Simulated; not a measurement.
C3H6CuF: results and run times by method

C3H6CuF has 11 atoms, and is taken here as neutral and with spin multiplicity 1. A run at the r²SCAN-D4/def2-SVP level (117 basis functions) needed 2.5 s, on 2 threads of an Arm Neoverse V1. Every run below took under ten seconds.

Neighbour distances include: Cu–C 1.87 Å, C–F 1.28 Å, C–C 1.19 Å, Cu–H 1.52 to 1.53 Å. No bond of normal length joins C2HF and CH5Cu, which come within 2.77 Å. Single points, computed with an electronic-structure code. Each one ran with 2 threads of an Arm Neoverse V1.

Method     Basis                     Energy (hartree)  Wall time  Notes
r²SCAN-D4  def2-SVP (117 functions)  −1857.53783       2.5 s      no search from other starts
HF         STO-3G (44 functions)     −1833.88738       1.1 s

No ratio is drawn from the two times, since the runs differ in settings.

The r²SCAN-D4/def2-SVP run was launched with:
    dft run input.yaml --threads 2 --pin off --max-ram 4350MiB --events-out events.jsonl --progress --plain --runs-dir runs

Times are wall-clock times, each measured once on a host shared with other jobs, which makes it rough. The program was a development build of December 2026, and later builds may differ in speed. Unless noted, its times include a search for a lower state from other starts. The results hold for the settings shown, and need not be converged.
